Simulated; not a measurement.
# What PBE and PBE0 cost for C30H16

C30H16 (SMILES c1cc2cccc3c4ccc5c6cccc7cccc(c8ccc(c(c1)c23)c4c85)c76) has 46 atoms, and is taken here as neutral and with spin multiplicity 3, which need not be its ground state. A run at the PBE0-D4/def2-TZVP level (1026 basis functions) finished in 26 s, on one NVIDIA H100 GPU and 2 threads of an AMD EPYC 7R13 (Zen 3).

Neighbour distances: C–C 1.38 to 1.47 Å, C–H 1.09 Å. Single points, computed with an electronic-structure code. Settings: def2-TZVP (1026 functions); unrestricted; no search from other starts; density fitting. Hardware for each run: one NVIDIA H100 GPU and 2 threads of an AMD EPYC 7R13 (Zen 3).

| Method | Energy (hartree) | Wall time | Notes |
| --- | --- | --- | --- |
| PBE-D4 | −1151.89786 | 15 s | started from an earlier run |
| PBE0-D4 | −1151.97896 | 26 s |  |

No cost ratio is given, since the runs differ in settings.

The PBE0-D4 run was launched with `dft run in.yaml --threads 2 --pin off --events-out ev --progress --plain --max-ram 22528MiB --backend cuda --devices 0, --max-vram 18GiB`.

Each time is the wall time of a single run on a host shared with other jobs, which makes it rough. Other jobs may have used the GPU too. The times of the program are those of a development build of December 2026. Results belong to these settings; their convergence is not shown here.
